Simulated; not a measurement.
# The cost of calculations on BeAsH

BeAsH has 3 atoms, and is taken here as neutral and with spin multiplicity 1. A run at the CCSD(T)/cc-pVTZ level (87 basis functions) finished in 20 s, on 1 thread of an Intel Xeon at 2.5 GHz. Every run below took under a minute.

Neighbour distances: Be–As 2.32 Å, Be–H 1.34 Å. The geometry need not be a minimum. Single points, computed with an electronic-structure code. Hardware for each run: 1 thread of an Intel Xeon at 2.5 GHz.

| Method | Basis | Energy (hartree) | Correlation energy (hartree) | Dipole (D) | Wall time | Notes |
| --- | --- | --- | --- | --- | --- | --- |
| PBE | cc-pVTZ (87 functions) | −2250.82187 | – | – | 28 s | unrestricted |
| revPBE | cc-pVTZ (87 functions) | −2251.01747 | – | – | 29 s | unrestricted |
| r²SCAN | cc-pVTZ (87 functions) | −2251.17583 | – | 0.26 | 44 s | unrestricted; also forces |
| HF | cc-pVTZ (87 functions) | −2249.43766 | – | – | 7.5 s | unrestricted |
| B3LYP | cc-pVTZ (87 functions) | −2251.25202 | – | – | 28 s | unrestricted |
| r²SCAN0 | cc-pVTZ (87 functions) | −2251.16633 | – | – | 36 s | unrestricted |
| ωB97M-V | cc-pVTZ (87 functions) | −2251.06209 | – | 0.36 | 58 s | unrestricted; also forces |
| B2PLYP | cc-pVTZ (87 functions) | −2250.76741 | – | – | 20 s | 15 frozen orbitals; unrestricted |
| MP2 | cc-pVDZ (46 functions) | −2249.45622 | −0.14280 | – | 2.5 s | no frozen orbitals; density fitting |
| RPA@PBE | cc-pVTZ (87 functions) | −2249.70334 | −0.28969 | – | 37 s | 15 frozen orbitals; unrestricted |
| CCSD(T) | cc-pVTZ (87 functions) | −2249.57749 | −0.18856 | – | 20 s | 15 frozen orbitals; also forces |

No ratio to PBE/cc-pVTZ is drawn for the higher levels, because of different settings or searches for a lower state. ⟨S²⟩ of the unrestricted determinant reaches 1.03, against 0.00 for a pure spin state.

The CCSD(T)/cc-pVTZ run was launched with `dft run in.yaml --threads 1 --pin off --events-out ev --progress --plain --max-ram 2393MiB`.

Each time is the wall time of a single run on a host shared with other jobs, which makes it rough. The program was a development build of December 2026, and later builds may differ in speed. Unless noted, its times include a search for a lower state from other starts. Results belong to these settings; their convergence is not shown here.
